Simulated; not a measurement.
What PBE and HSE06 cost for Si8HO16

The system is a supercell of composition Si8HO16. A run at the HSE06 level (25 atoms, 1×1×1 shifted k mesh) took 32 s, on 8 threads of an Intel Xeon Platinum 8259CL (Cascade Lake), building on an earlier run. Every run below took under a minute.

Cell: 25 atoms, edges of 8.726, 8.726 and 7.186 Å, angles of 65.7°, 65.7° and 48.6°, 14.65 Å³ per atom. Single points with forces, computed with an electronic-structure code. Settings: a 1×1×1 shifted k mesh; spin-polarised; total moment held. Each run used 8 threads of an Intel Xeon Platinum 8259CL (Cascade Lake).

Method  Basis                         Gap (eV)  Largest force (eV/Å)  Net moment (μB)  Wall time  Notes
PBE     PAW (an earlier set), 550 eV  4.15      0.016                 1.00             4.3 s
r²SCAN  PAW (an earlier set), 500 eV  4.40      0.261                 1.00             6.4 s
HSE06   PAW (an earlier set), 420 eV  5.80      0.310                 1.00             32 s       started from an earlier run; also populations, field gradients and analysis of states

No ratio to PBE is drawn for r²SCAN or HSE06, since the runs differ in settings.

The HSE06 run was launched with:
    dft run input.yaml --threads 8 --pin off --max-ram 19783MiB --backend cpu --events-out ev --progress --plain --runs-dir out

Each time is the wall time of a single run on a shared host, where other jobs can slow it. The program was a development build of December 2026, and later builds may differ in speed. With spin, its times can include a search for a lower state. Gaps lie between the cell's highest filled and lowest empty level on the k mesh. The 1×1×1 mesh is coarse, and a denser one would cost more. Results belong to these settings; their convergence is not shown here.
